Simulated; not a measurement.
# Timings for C3H15EuSi3: PBE, PBE0 and more

C3H15EuSi3 has 22 atoms, and is taken here with a charge of −1 and with spin multiplicity 8, which need not be its ground state. A run at the PBE0-D4/def2-TZVP level (387 basis functions) took 32 s, on 4 threads of an Arm Neoverse V2, building on an earlier run. Every run below took under a minute.

Neighbour distances include: Eu–Si 3.15 to 3.21 Å, Eu–C 2.50 to 2.54 Å, Si–C 1.83 to 1.84 Å, Eu–H 2.55 to 2.62 Å. Single points, run with an electronic-structure code. Settings: def2-TZVP (387 functions); unrestricted; no search from other starts; core potential; started from an earlier run. Each run used 4 threads of an Arm Neoverse V2.
- LDA: 10 s; energy −1697.03917 hartree
- PBE-D4: 17 s; energy −1701.73597 hartree
- PBE0-D4: 32 s; energy −1701.76264 hartree

No ratio to PBE-D4 is drawn for PBE0-D4, because of a start from an earlier run. The highest filled level lies above zero in at least one run, where the extra charge is then held only by the finite basis.

The PBE0-D4 run was launched with `dft run in.yaml --threads 4 --pin off --events-out ev --progress --plain --max-ram 6963MiB`.

Times are wall-clock times, each measured once on a shared host, where other jobs can slow it. The program was a development build of December 2026, and later builds may differ in speed. The results hold for the settings shown, and need not be converged.
